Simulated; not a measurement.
# The cost of calculations on BN2H6

BN2H6 has 9 atoms, and is taken here as neutral and with spin multiplicity 2. A geometry optimisation at the CAM-B3LYP/def2-SVP level (72 basis functions) took 12 s, on 4 threads of an Intel Xeon Platinum 8259CL (Cascade Lake).

Neighbour distances at the start: B–N 1.41 Å, N–H 1.01 Å, B–H 1.20 Å. No bond of normal length joins BN2H5 and H, which come within 1.86 Å. Geometry optimisation, computed with an electronic-structure code. Settings: def2-SVP (72 functions); unrestricted. CAM-B3LYP took 12 s on 4 threads of an Intel Xeon Platinum 8259CL (Cascade Lake). Result: energy −137.77073 hartree, dipole 1.57 D.

Neighbour distances at the start: B–N 1.42 Å, N–H 1.01 to 1.02 Å, B–H 1.20 Å. No bond of normal length joins BN2H5 and H, which come within 1.86 Å. Geometry optimisation, run with an electronic-structure code. Settings: 6-31G* (57 functions); unrestricted. PBE took 20 s on 1 thread of an Arm Neoverse V2. Result: energy −137.74337 hartree, dipole 1.53 D.

The CAM-B3LYP/def2-SVP run was launched with `dft run input.yaml --threads 4 --pin off --max-ram 5120MiB --backend cpu --events-out ev --progress --plain --runs-dir out`.

Times are wall-clock times, each measured once on a host shared with other jobs, which makes it rough. The times of the program are those of a development build of December 2026. Unless noted, its times include a search for a lower state from other starts. Results belong to these settings; their convergence is not shown here.
